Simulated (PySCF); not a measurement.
# C5H6F2 at 2 levels of theory: results, times and hardware

C5H6F2 (SMILES C=C=C(C)C(F)F) has 13 atoms, and is taken here as neutral and with spin multiplicity 1. A TDDFT calculation at the PBE0/def2-SVPD level (194 basis functions) finished in 27 s in PySCF, on 1 thread of an Intel Xeon Platinum 8488C (Sapphire Rapids). Every run below took under a minute.

Neighbour distances: C–F 1.36 Å, C–C 1.29 to 1.51 Å, C–H 1.08 to 1.10 Å. TDDFT calculations with polarisability, computed with PySCF 2.14.0 (with in-house routines). Settings: density fitting. Each one ran with 1 thread of an Intel Xeon Platinum 8488C (Sapphire Rapids).

| Method | Basis | Lowest singlet excitation (eV) | HOMO–LUMO gap (eV) | Wall time | Notes |
| --- | --- | --- | --- | --- | --- |
| KT2 | aug-pcSseg-1 (236 functions) | 5.58 | 5.52 | 28 s | 6 singlets and 2 triplets; continuum solvent, chloroform |
| PBE0 | def2-SVPD (194 functions) | 5.87 | 7.72 | 27 s | 6 singlets and 2 triplets; also fields on a grid |

No cost ratio is given, since the runs differ in settings.

Times are wall-clock times, each measured once on a host shared with other jobs, which makes it rough. The results hold for the settings shown, and need not be converged.
